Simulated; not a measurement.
# How long does PBE0 take for C6H2N2S?

C6H2N2S (SMILES C#Cc1nc(C#N)cs1) has 11 atoms, and is taken here as neutral and with spin multiplicity 3, which need not be its ground state. A run at the PBE0/def2-SVPD level (203 basis functions) took 22 s, on 2 threads of an Arm Neoverse V2. Every run below took under a minute.

Neighbour distances: C–S 1.71 to 1.78 Å, C–N 1.17 to 1.37 Å, C–C 1.23 to 1.43 Å, C–H 1.08 to 1.10 Å. Single point, run with an electronic-structure code. Settings: def2-SVPD (203 functions); unrestricted. PBE0 took 22 s on 2 threads of an Arm Neoverse V2. Result: energy −736.43063 hartree.

Another geometry was used too. Neighbour distances: C–S 1.71 to 1.78 Å, C–N 1.15 to 1.35 Å, C–C 1.20 to 1.41 Å, C–H 1.05 to 1.07 Å. Single point, computed with an electronic-structure code. Settings: def2-SVP (140 functions); unrestricted; no search from other starts. r²SCAN-D4 took 9.3 s on 2 threads of an Arm Neoverse V2. Result: energy −736.72787 hartree.

The PBE0/def2-SVPD run was launched with `dft run input.yaml --threads 2 --pin off --max-ram 5220MiB --events-out events.jsonl --progress --plain --runs-dir runs`.

Times are wall-clock times, each measured once on a shared host, where other jobs can slow it. The program was a development build of December 2026, and later builds may differ in speed. Unless noted, its times include a search for a lower state from other starts. The results hold for the settings shown, and need not be converged.
